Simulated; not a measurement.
# TiNH2: results and run times by method

TiNH2 has 4 atoms, and is taken here with a charge of +1 and with spin multiplicity 7, which need not be its ground state. A run at the CCSDT(Q)/def2-TZVPP level (123 basis functions) needed 83 s, on one NVIDIA H100 GPU and 2 threads of an AMD EPYC 7R13 (Zen 3). Every run below took under five minutes.

Neighbour distances: Ti–N 2.21 Å, N–H 1.02 Å. Single points, computed with an electronic-structure code. Settings: def2-TZVPP (123 functions); unrestricted.

| Method | Energy (hartree) | Correlation energy (hartree) | Wall time | Hardware | Notes |
| --- | --- | --- | --- | --- | --- |
| PBE | −904.47026 | – | 13 s | 1 × NVIDIA H100 + 2 threads, AMD EPYC 7R13 (Zen 3) |  |
| r²SCAN | −904.71652 | – | 14 s | 1 × NVIDIA H100 + 2 threads, AMD EPYC 7R13 (Zen 3) |  |
| HF | −903.53263 | – | 25 s | 1 thread, AMD EPYC 7R13 (Zen 3) |  |
| B3LYP | −904.78219 | – | 5.5 s | 1 × NVIDIA H100 + 2 threads, AMD EPYC 7R13 (Zen 3) |  |
| PBE0 | −904.50843 | – | 4.2 s | 1 × NVIDIA H100 + 2 threads, AMD EPYC 7R13 (Zen 3) |  |
| ωB97M-V | −904.67604 | – | 9.5 s | 1 × NVIDIA H100 + 2 threads, AMD EPYC 7R13 (Zen 3) |  |
| B2PLYP | −904.46442 | – | 22 s | 1 × NVIDIA H100 + 2 threads, AMD EPYC 7R13 (Zen 3) | 10 frozen orbitals |
| RPA@PBE | −903.89601 | −0.39826 | 18 s | 1 × NVIDIA H100 + 2 threads, AMD EPYC 7R13 (Zen 3) | 10 frozen orbitals |
| CCSD(T) | −903.73839 | −0.20574 | 55 s | 1 × NVIDIA H100 + 2 threads, AMD EPYC 7R13 (Zen 3) | 10 frozen orbitals |
| CCSDT(Q) | −903.73961 | −0.20697 | 83 s | 1 × NVIDIA H100 + 2 threads, AMD EPYC 7R13 (Zen 3) | 10 frozen orbitals |

No ratio to PBE is drawn for the higher levels, because of searches for a lower state. CCSDT(Q) lies 1.22 millihartree below CCSD(T).

The CCSDT(Q) run was launched with `dft run in.yaml --threads 2 --pin off --events-out ev --progress --plain --max-ram 24576MiB --backend cuda --devices 0, --max-vram 18GiB`.

Each time is the wall time of a single run on a shared host, where other jobs can slow it. Other jobs may have used the GPU too. The times of the program are those of a development build of December 2026. Unless noted, its times include a search for a lower state from other starts. The results hold for the settings shown, and need not be converged.
